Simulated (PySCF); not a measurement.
# C10H18O3 at 3 levels of theory: results, times and hardware

C10H18O3 (SMILES CC(=CCO)CC=CC(C)(C)OO) has 31 atoms, and is taken here as neutral and with spin multiplicity 1. An NMR calculation at the B3LYP/pcSseg-1 level (311 basis functions) took 4.2 min in PySCF, on 1 thread of an Intel Xeon Platinum 8259CL (Cascade Lake).

Neighbour distances include: O–O 1.43 Å, C–O 1.42 to 1.43 Å, C–C 1.32 to 1.53 Å, O–H 0.96 to 0.97 Å. NMR calculations, run with PySCF 2.14.0 (with in-house routines). Settings: pcSseg-1 (311 functions); density fitting. Each one ran with 1 thread of an Intel Xeon Platinum 8259CL (Cascade Lake).
- PBE: 6.7 min; mean C shielding 99.0 ppm, mean H shielding 28.82 ppm, HOMO–LUMO gap 4.22 eV
- B3LYP: 4.2 min; mean C shielding 97.8 ppm, mean H shielding 29.05 ppm, HOMO–LUMO gap 6.44 eV
- PBE0: 3.9 min; mean C shielding 103.9 ppm, mean H shielding 28.92 ppm, HOMO–LUMO gap 6.88 eV

No ratio to PBE is drawn for B3LYP or PBE0, because of possibly different loads on the hosts. A busy host probably lengthened the runs of PBE, B3LYP and PBE0.

Times are wall-clock times, each measured once on a shared host, where other jobs can slow it. The results hold for the settings shown, and need not be converged.
